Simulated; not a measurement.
# How long does PBE0 take for Rb3Au3Sb2?

The system is a crystal of composition Rb3Au3Sb2. A run at the PBE0 level (8 atoms, 4×4×4 k mesh) finished in 4.3 min, on 2 threads of an Intel Xeon 6975P-C (Granite Rapids). Every run below took under five minutes.

Starting cell: 8 atoms, space group R-3m, edges of 8.131 Å, angles of 46.7°, 32.49 Å³ per atom. Relaxations of cell and atoms, run with an electronic-structure code. Settings: a 6×6×6 k mesh; no spin polarisation.
- PBE (plane waves to 420 eV with PAW): 49 s on 4 threads of an AMD EPYC 7R43 (Zen 3); relaxed volume 34.81 Å³/atom, gap 1.21 eV
- r²SCAN (plane waves to 500 eV with PAW (an earlier set)): 2.4 min on 2 threads of an Intel Xeon 6975P-C (Granite Rapids); relaxed volume 33.62 Å³/atom, gap 1.38 eV

No ratio is drawn from the two times, since the runs differ in hardware and settings.

Another cell: 8 atoms, space group R-3m, edges of 8.214 Å, angles of 46.8°, 33.62 Å³ per atom. Single point with forces, stress, DOS, Bader charges, populations and fields on a grid, computed with an electronic-structure code. Settings: plane waves to 420 eV with PAW (an earlier set); a 4×4×4 k mesh; no spin polarisation. PBE0 took 4.3 min on 2 threads of an Intel Xeon 6975P-C (Granite Rapids). Result: gap 2.22 eV, pressure 0.4 GPa, largest force 0.094 eV/Å.

The PBE0 run was launched with `dft run input.yaml --threads 2 --pin off --max-ram 5632MiB --backend cpu --events-out ev --progress --plain --runs-dir out`.

Each time is the wall time of a single run on a shared host, where other jobs can slow it. The program was a development build of December 2026, and later builds may differ in speed. Gaps are read on the k mesh, which can miss the band edges. The results hold for the settings shown, and need not be converged.
